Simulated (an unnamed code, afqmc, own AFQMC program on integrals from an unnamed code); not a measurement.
# How long does CCSDT(Q) take for GaP?

GaP has 2 atoms, and is taken here with a charge of −1 and with spin multiplicity 2. A run at the CCSDT(Q)/aug-cc-pVTZ level (109 basis functions) finished in 2.3 min in the unnamed code, on one NVIDIA H100 GPU and 2 threads of an AMD EPYC 7R13 (Zen 3).

Neighbour distances: Ga–P 2.35 Å. Single points, computed with the unnamed code. Settings: aug-cc-pVTZ (109 functions); unrestricted.

| Method | Energy (hartree) | Correlation energy (hartree) | Wall time | Hardware | Notes |
| --- | --- | --- | --- | --- | --- |
| PBE | −2265.81411 | – | 30 s | 1 × NVIDIA H100 + 2 threads, AMD EPYC 7R13 (Zen 3) |  |
| r²SCAN | −2266.22014 | – | 14 s | 1 × NVIDIA H100 + 2 threads, AMD EPYC 7R13 (Zen 3) |  |
| HF | −2264.03858 | – | 32 s | 1 thread, AMD EPYC 7R13 (Zen 3) |  |
| B3LYP | −2266.33263 | – | 13 s | 1 × NVIDIA H100 + 2 threads, AMD EPYC 7R13 (Zen 3) |  |
| HSE06 | −2265.86966 | – | 10 s | 1 × NVIDIA H100 + 2 threads, AMD EPYC 7R13 (Zen 3) |  |
| ωB97M-V | −2266.13457 | – | 18 s | 1 × NVIDIA H100 + 2 threads, AMD EPYC 7R13 (Zen 3) |  |
| B2PLYP | −2265.72560 | – | 20 s | 1 × NVIDIA H100 + 2 threads, AMD EPYC 7R13 (Zen 3) | 19 frozen orbitals |
| RPA@PBE | −2264.37216 | −0.36654 | 9.0 s | 1 × NVIDIA H100 + 2 threads, AMD EPYC 7R13 (Zen 3) | 19 frozen orbitals |
| CCSD(T) | −2264.26954 | −0.23092 | 75 s | 1 × NVIDIA H100 + 2 threads, AMD EPYC 7R13 (Zen 3) | 19 frozen orbitals |
| CCSDT(Q) | −2264.27241 | −0.23379 | 2.3 min | 1 × NVIDIA H100 + 2 threads, AMD EPYC 7R13 (Zen 3) | 19 frozen orbitals |

No ratio to PBE is drawn for the higher levels, because of searches for a lower state. The highest filled level lies above zero in at least one run, where the extra charge is then held only by the finite basis. CCSDT(Q) lies 2.87 millihartree below CCSD(T).

Another geometry was used too. Neighbour distances: Ga–P 2.13 Å. Single point, computed with afqmc (an in-house AFQMC program). Settings: aug-cc-pVDZ (63 functions); unrestricted; 9 correlated electrons; integrals made beforehand. AFQMC/HF (phaseless, with the HF trial state; statistical error 2.12 millihartree) result: energy −2264.14889 hartree.

The CCSDT(Q)/aug-cc-pVTZ run was launched with `dft run in.yaml --threads 2 --pin off --events-out ev --progress --plain --max-ram 24576MiB --backend cuda --devices 0, --max-vram 18GiB`.

Each time is the wall time of a single run on a shared host, where other jobs can slow it. Other jobs may have used the GPU too. The unnamed code was a development build of December 2026, and later builds may differ in speed. Unless noted, its times include a search for a lower state from other starts. The results hold for the settings shown, and need not be converged.
